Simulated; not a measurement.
# Ba7Ti8CoO24 at 2 levels of theory: results, times and hardware

The system is a supercell of composition Ba7Ti8CoO24 with a charge of +1 per cell. A run at the HSE06 level (40 atoms, 1×1×1 shifted k mesh) finished in 2.0 min, on 7 threads of an Arm Neoverse V2. Every run below took under five minutes.

Cell: 40 atoms, edges of 7.940 Å, angles of 90°, 12.52 Å³ per atom. Single points with forces, populations and analysis of states, computed with an electronic-structure code. Settings: a 1×1×1 shifted k mesh; no spin polarisation; symmetry off. Each one ran with 7 threads of an Arm Neoverse V2.

| Method | Basis | Gap (eV) | Largest force (eV/Å) | Wall time |
| --- | --- | --- | --- | --- |
| r²SCAN | PAW, 500 eV | 1.94 | 0.385 | 17 s |
| HSE06 | PAW, 420 eV | 3.61 | 0.353 | 2.0 min |

No cost ratio is given, since the runs differ in settings.

The HSE06 run was launched with `dft run in.yaml --threads 7 --pin off --max-ram 13300MiB --runs-dir r --events-out ev --progress --plain`.

Each time is the wall time of a single run on a shared host, where other jobs can slow it. The times of the program are those of a development build of December 2026. Gaps lie between the cell's highest filled and lowest empty level on the k mesh. The 1×1×1 mesh is coarse, and a denser one would cost more. The results hold for the settings shown, and need not be converged.
